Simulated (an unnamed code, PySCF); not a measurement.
# The cost of calculations on H3O

H3O has 4 atoms, and is taken here as neutral and with spin multiplicity 2. A run at the CCSDT(Q)/aug-cc-pVTZ level (115 basis functions) finished in 33 s in the unnamed code, on one NVIDIA H100 GPU and 2 threads of an AMD EPYC 7R13 (Zen 3). Every run below took under five minutes.

Neighbour distances: O–H 0.99 to 1.05 Å. Single points, computed with the unnamed code. Settings: unrestricted.

| Method | Basis | Energy (hartree) | Correlation energy (hartree) | Wall time | Hardware | Notes |
| --- | --- | --- | --- | --- | --- | --- |
| LDA | aug-cc-pVTZ (115 functions) | −76.38167 | – | 2.1 s | 1 × NVIDIA H100 + 2 threads, AMD EPYC 7R13 (Zen 3) |  |
| PBE | aug-cc-pVTZ (115 functions) | −76.86183 | – | 2.1 s | 1 × NVIDIA H100 + 2 threads, AMD EPYC 7R13 (Zen 3) |  |
| r²SCAN | aug-cc-pVTZ (115 functions) | −76.90082 | – | 2.3 s | 1 × NVIDIA H100 + 2 threads, AMD EPYC 7R13 (Zen 3) |  |
| HF | aug-cc-pVTZ (115 functions) | −76.50921 | – | 0.44 s | 1 thread, AMD EPYC 7R13 (Zen 3) |  |
| B3LYP | aug-cc-pVTZ (115 functions) | −76.94670 | – | 2.1 s | 1 × NVIDIA H100 + 2 threads, AMD EPYC 7R13 (Zen 3) |  |
| PBE0 | aug-cc-pVTZ (115 functions) | −76.85659 | – | 1.9 s | 1 × NVIDIA H100 + 2 threads, AMD EPYC 7R13 (Zen 3) |  |
| ωB97M-V | aug-cc-pVTZ (115 functions) | −76.89956 | – | 2.3 s | 1 × NVIDIA H100 + 2 threads, AMD EPYC 7R13 (Zen 3) |  |
| B2PLYP | aug-cc-pVTZ (115 functions) | −76.88665 | – | 2.9 s | 1 × NVIDIA H100 + 2 threads, AMD EPYC 7R13 (Zen 3) | 1 frozen orbital |
| MP2 | aug-cc-pVDZ (50 functions) | −76.72433 | −0.23642 | 0.21 s | 1 thread, Arm Neoverse V1 | 1 frozen orbital |
| RPA@PBE | aug-cc-pVTZ (115 functions) | −76.95565 | −0.45950 | 2.8 s | 1 × NVIDIA H100 + 2 threads, AMD EPYC 7R13 (Zen 3) | 1 frozen orbital |
| CCSD(T) | aug-cc-pVTZ (115 functions) | −76.81167 | −0.30245 | 2.6 s | 1 × NVIDIA H100 + 2 threads, AMD EPYC 7R13 (Zen 3) | 1 frozen orbital |
| CCSDT(Q) | aug-cc-pVTZ (115 functions) | −76.81233 | −0.30311 | 33 s | 1 × NVIDIA H100 + 2 threads, AMD EPYC 7R13 (Zen 3) | 1 frozen orbital |

No ratio to PBE/aug-cc-pVTZ is drawn for the higher levels, because of different hardware or settings or searches for a lower state. CCSDT(Q)/aug-cc-pVTZ lies 0.66 millihartree below CCSD(T)/aug-cc-pVTZ.

Another geometry was used too. Neighbour distances: O–H 0.98 Å. Single points, computed with PySCF 2.14.0 (with in-house routines). Settings: unrestricted.

| Method | Basis | Energy (hartree) | Correlation energy (hartree) | Dipole (D) | Notes |
| --- | --- | --- | --- | --- | --- |
| PBE-D3(BJ) | ma-def2-TZVP (53 functions) | −76.84890 | – | 0.39 | density fitting |
| r²SCAN-D3(BJ) | ma-def2-TZVP (53 functions) | −76.88934 | – | 0.39 | density fitting |
| HF | aug-cc-pVTZ (115 functions) | −76.51424 | – | 0.56 | density fitting |
| B3LYP-D3(BJ) | ma-def2-TZVP (53 functions) | −76.93657 | – | 0.31 | density fitting |
| MP2 | aug-cc-pVTZ (115 functions) | −76.79265 | −0.27841 | – | 1 frozen orbital |
| CCSD(T) | aug-cc-pVTZ (115 functions) | −76.80959 | −0.29535 | – | 1 frozen orbital |

No ratio to PBE-D3(BJ)/ma-def2-TZVP is drawn for the higher levels, because of different hardware or settings or a very short run. MP2/aug-cc-pVTZ gives 94 % of the correlation energy of CCSD(T)/aug-cc-pVTZ.

The CCSDT(Q)/aug-cc-pVTZ run was launched with `dft run in.yaml --threads 2 --pin off --events-out ev --progress --plain --max-ram 16896MiB --backend cuda --devices 0, --max-vram 18GiB`.

Times are wall-clock times, each measured once on a shared host, where other jobs can slow it. Other jobs may have used the GPU too. The unnamed code was a development build of December 2026, and later builds may differ in speed. Unless noted, its times include a search for a lower state from other starts. Results belong to these settings; their convergence is not shown here.
